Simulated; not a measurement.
# The cost of calculations on C6H8F

C6H8F (SMILES CC1(F)C=C[CH+]C1) has 15 atoms, and is taken here with a charge of +1 and with spin multiplicity 1. A run at the r²SCAN-D4/def2-SVP level (138 basis functions) took 1.7 s, on 4 threads of an Arm Neoverse V1.

Neighbour distances: C–F 1.36 Å, C–C 1.38 to 1.55 Å, C–H 1.08 to 1.10 Å. Single points, computed with an electronic-structure code. Each one ran with 4 threads of an Arm Neoverse V1.

| Method | Basis | Energy (hartree) | Wall time | Notes |
| --- | --- | --- | --- | --- |
| r²SCAN-D4 | def2-SVP (138 functions) | −332.53825 | 1.7 s | no search from other starts |
| HF | STO-3G (43 functions) | −326.88389 | 0.18 s |  |

No ratio is drawn from the two times, since the runs differ in settings.

The r²SCAN-D4/def2-SVP run was launched with `dft run input.yaml --threads 4 --pin off --max-ram 7830MiB --events-out events.jsonl --progress --plain --runs-dir runs`.

Times are wall-clock times, each measured once on a shared host, where other jobs can slow it. The times of the program are those of a development build of December 2026. Unless noted, its times include a search for a lower state from other starts. Results belong to these settings; their convergence is not shown here.
